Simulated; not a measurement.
# What r²SCAN and PBE0 cost for Si2H3Cl2

Si2H3Cl2 (SMILES [SiH3][Si+](Cl)Cl) has 7 atoms, and is taken here with a charge of +1 and with spin multiplicity 3, which need not be its ground state. A run at the PBE0/def2-TZVPD level (205 basis functions) finished in 20 s, on 1 thread of an Intel Xeon 6975P-C (Granite Rapids). Every run below took under a minute.

Neighbour distances: Si–Cl 1.99 Å, Si–Si 2.38 Å, Si–H 1.48 to 1.49 Å. Single point, computed with an electronic-structure code. Settings: def2-TZVPD (205 functions); unrestricted. PBE0 took 20 s on 1 thread of an Intel Xeon 6975P-C (Granite Rapids). Result: energy −1500.33402 hartree.

Another geometry was used too. Neighbour distances: Si–Cl 1.97 Å, Si–Si 2.38 Å, Si–H 1.46 to 1.47 Å. Single point, run with an electronic-structure code. Settings: def2-SVP (87 functions); unrestricted; no search from other starts. r²SCAN-D4 took 3.3 s on 1 thread of an Intel Xeon 6975P-C (Granite Rapids). Result: energy −1500.23997 hartree.

The PBE0/def2-TZVPD run was launched with `dft run input.yaml --threads 1 --pin off --max-ram 2610MiB --events-out events.jsonl --progress --plain --runs-dir runs`.

Times are wall-clock times, each measured once on a shared host, where other jobs can slow it. The times of the program are those of a development build of December 2026. Unless noted, its times include a search for a lower state from other starts. Results belong to these settings; their convergence is not shown here.
